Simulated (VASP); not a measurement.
# How long does r²SCAN take for Nb2B?

The system is a crystal of composition Nb2B. A run at the r²SCAN level (3 atoms, 7×7×10 k mesh) needed 2.4 min in VASP, with 1 MPI rank on an Intel Xeon 6975P-C (Granite Rapids). Every run below took under five minutes.

Cell: 3 atoms, space group P6/mmm, edges of 4.408, 4.408 and 2.669 Å, angles of 90°, 90° and 120°, 14.97 Å³ per atom. Single points with forces and stress, computed with VASP 6.6.1. Settings: plane waves to 520 eV with PAW (B, Nb_sv); no spin polarisation.

| Method | k mesh | Gap (eV) | Pressure (GPa) | Wall time | Hardware |
| --- | --- | --- | --- | --- | --- |
| PBE | 12×12×18 | none | −0.2 | 3.4 min | 1 MPI rank, Intel Xeon Platinum 8375C (Ice Lake) |
| r²SCAN | 7×7×10 | none | −1.3 | 2.4 min | 1 MPI rank, Intel Xeon 6975P-C (Granite Rapids) |

No cost ratio is given, since the runs differ in hardware and settings. The time of r²SCAN includes a first step with PBE, which took 34 s.

Each step of the r²SCAN run was launched with `mpirun -np 1 vasp_std > vasp.out`.

Times are wall-clock times, each measured once on a host shared with other jobs, which makes it rough. Results belong to these settings; their convergence is not shown here.
